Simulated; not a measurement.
# The cost of calculations on ScAl15N16

The system is a periodic cell of composition ScAl15N16. A run at the HSE06 level (96 atoms, 1×1×1 k mesh) needed 3.5 min, on 7 threads of an Arm Neoverse V2. Every run below took under five minutes.

Starting cell: 96 atoms, space group P1, edges of 9.445, 10.907 and 9.903 Å, angles of 90°, 10.63 Å³ per atom. Relaxation of the atoms and part of the cell, computed with an electronic-structure code. Further output: populations. Settings: plane waves to 420 eV with PAW; a 1×1×1 shifted k mesh; no spin polarisation. PBEsol took 48 s on 7 threads of an Arm Neoverse V2. Result: relaxed volume 10.67 Å³/atom, gap 4.28 eV.

Another cell: 96 atoms, space group P1, edges of 9.378, 10.907 and 10.013 Å, angles of 90°, 10.67 Å³ per atom. Single point with forces, populations and analysis of states, run with an electronic-structure code. Settings: plane waves to 420 eV with PAW; a 1×1×1 k mesh; no spin polarisation. HSE06 took 3.5 min on 7 threads of an Arm Neoverse V2. Result: gap 5.45 eV, largest force 0.367 eV/Å.

Times are wall-clock times, each measured once on a host shared with other jobs, which makes it rough. The times of the program are those of a development build of December 2026. Gaps are read on the k mesh, which can miss the band edges. The results hold for the settings shown, and need not be converged.
